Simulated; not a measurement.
# How long does r²SCAN take for C3H3FO2Zn?

C3H3FO2Zn has 10 atoms, and is taken here as neutral and with spin multiplicity 3, which need not be its ground state. A run at the r²SCAN-D4/def2-SVP level (130 basis functions) finished in 6.3 s, on 2 threads of an Arm Neoverse V1. Every run below took under a minute.

Neighbour distances include: Zn–F 1.71 Å, Zn–O 1.91 Å, Zn–C 1.97 Å, C–O 1.28 to 1.46 Å. Single points, run with an electronic-structure code. Settings: unrestricted. Each run used 2 threads of an Arm Neoverse V1.

| Method | Basis | Energy (hartree) | Wall time | Notes |
| --- | --- | --- | --- | --- |
| r²SCAN-D4 | def2-SVP (130 functions) | −2144.89134 | 6.3 s | no search from other starts |
| HF | STO-3G (51 functions) | −2116.90962 | 17 s |  |

No cost ratio is given, since the runs differ in settings. ⟨S²⟩ of the unrestricted determinant reaches 2.87, against 2.00 for a pure spin state.

The r²SCAN-D4/def2-SVP run was launched with `dft run input.yaml --threads 2 --pin off --max-ram 6090MiB --events-out events.jsonl --progress --plain --runs-dir runs`.

Each time is the wall time of a single run on a host shared with other jobs, which makes it rough. The program was a development build of December 2026, and later builds may differ in speed. Unless noted, its times include a search for a lower state from other starts. The results hold for the settings shown, and need not be converged.
